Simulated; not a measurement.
# The cost of calculations on CLiSn2

CLiSn2 (SMILES [Li][C+]=[Sn]=[Sn]) has 4 atoms, and is taken here with a charge of +1 and with spin multiplicity 3, which need not be its ground state. A run at the r²SCAN-D4/def2-SVP level (75 basis functions) took 8.4 s, on 1 thread of an Arm Neoverse V1. Every run below took under a minute.

Neighbour distances: Sn–Sn 2.75 Å, Sn–C 2.03 Å, Li–C 2.00 Å. Single points, computed with an electronic-structure code. Settings: unrestricted. Each one ran with 1 thread of an Arm Neoverse V1.

| Method | Basis | Energy (hartree) | Wall time | Notes |
| --- | --- | --- | --- | --- |
| r²SCAN-D4 | def2-SVP (75 functions) | −473.97438 | 8.4 s | no search from other starts; core potential |
| HF | STO-3G (64 functions) | −11971.08472 | 54 s |  |

No ratio is drawn from the two times, since the runs differ in settings. ⟨S²⟩ of the unrestricted determinant reaches 3.04, against 2.00 for a pure spin state.

The r²SCAN-D4/def2-SVP run was launched with `dft run input.yaml --threads 1 --pin off --max-ram 2610MiB --events-out events.jsonl --progress --plain --runs-dir runs`.

Times are wall-clock times, each measured once on a host shared with other jobs, which makes it rough. The times of the program are those of a development build of December 2026. Unless noted, its times include a search for a lower state from other starts. Results belong to these settings; their convergence is not shown here.
